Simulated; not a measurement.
# How long does PBE0 take for C24H8CrN16?

C24H8CrN16 has 49 atoms, and is taken here with a charge of −1 and with spin multiplicity 6, which need not be its ground state. A run at the PBE0-D4/def2-SVP level (631 basis functions) took 20 s, on one NVIDIA H100 GPU and 2 threads of an AMD EPYC 7R13 (Zen 3).

Neighbour distances: Cr–N 1.99 Å, C–N 1.32 to 1.38 Å, C–C 1.41 to 1.46 Å, C–H 1.10 Å. Single points, computed with an electronic-structure code. Settings: def2-SVP (631 functions); unrestricted; no search from other starts; density fitting. Each run used one NVIDIA H100 GPU and 2 threads of an AMD EPYC 7R13 (Zen 3).
- PBE-D4 (started from an earlier run): 10 s; energy −2836.53125 hartree
- r²SCAN-D4 (started from an earlier run): 13 s; energy −2837.74083 hartree
- PBE0-D4: 20 s; energy −2836.53960 hartree

No ratio to PBE-D4 is drawn for r²SCAN-D4 or PBE0-D4, because of different settings or a start from an earlier run.

The PBE0-D4 run was launched with `dft run in.yaml --threads 2 --pin off --events-out ev --progress --plain --max-ram 31744MiB --backend cuda --devices 0, --max-vram 18GiB`.

Each time is the wall time of a single run on a shared host, where other jobs can slow it. Other jobs may have used the GPU too. The program was a development build of December 2026, and later builds may differ in speed. The results hold for the settings shown, and need not be converged.
